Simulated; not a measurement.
How long does CCSD(T) take for CH6GeSSi?

CH6GeSSi (SMILES [SiH3][CH]1[S][GeH2]1) has 10 atoms, and is taken here as neutral and with spin multiplicity 1. A run at the CCSD(T)/def2-TZVPP level (247 basis functions) finished in 3.0 min, on 4 threads of an Arm Neoverse V1. Every run below took under five minutes.

Neighbour distances include: Ge–S 2.19 Å, Ge–C 1.93 Å, C–S 1.86 Å, Si–C 1.86 Å. Single points, run with an electronic-structure code. Hardware for each run: 4 threads of an Arm Neoverse V1.

Method     Basis                       Energy (hartree)  Correlation energy (hartree)  HOMO–LUMO gap (eV)  Dipole (D)  Wall time  Notes
PBE-D4     def2-TZVPP (247 functions)  −2805.73486       –                             4.14                1.99        3.4 s      also forces
r²SCAN-D4  def2-TZVPP (247 functions)  −2806.33834       –                             4.59                2.09        8.0 s      also forces
PBE0-D4    def2-TZVPP (247 functions)  −2805.85820       –                             6.16                –           4.7 s
ωB97M-V    def2-TZVPP (247 functions)  −2806.23313       –                             10.16               2.19        17 s       also forces
ωB97X-V    def2-TZVPP (247 functions)  −2806.11673       –                             10.49               –           12 s
B2PLYP     def2-TZVPP (247 functions)  −2805.76499       –                             –                   –           7.5 s      20 frozen orbitals
MP2        def2-QZVPP (466 functions)  −2804.30292       −1.02902                      –                   –           31 s       20 frozen orbitals
CCSD(T)    def2-TZVPP (247 functions)  −2804.01766       −0.80772                      –                   –           3.0 min    20 frozen orbitals

With matching settings and hardware, r²SCAN-D4/def2-TZVPP took about 2.4 times as long as PBE-D4/def2-TZVPP, and ωB97M-V/def2-TZVPP about 4.9 times. No ratio to PBE-D4/def2-TZVPP is drawn for the other higher levels, since the runs differ in settings.

The CCSD(T)/def2-TZVPP run was launched with:
    dft run in.yaml --threads 4 --pin off --events-out ev --progress --plain --max-ram 10444MiB

Times are wall-clock times, each measured once on a shared host, where other jobs can slow it. The program was a development build of December 2026, and later builds may differ in speed. Unless noted, its times include a search for a lower state from other starts. The results hold for the settings shown, and need not be converged.
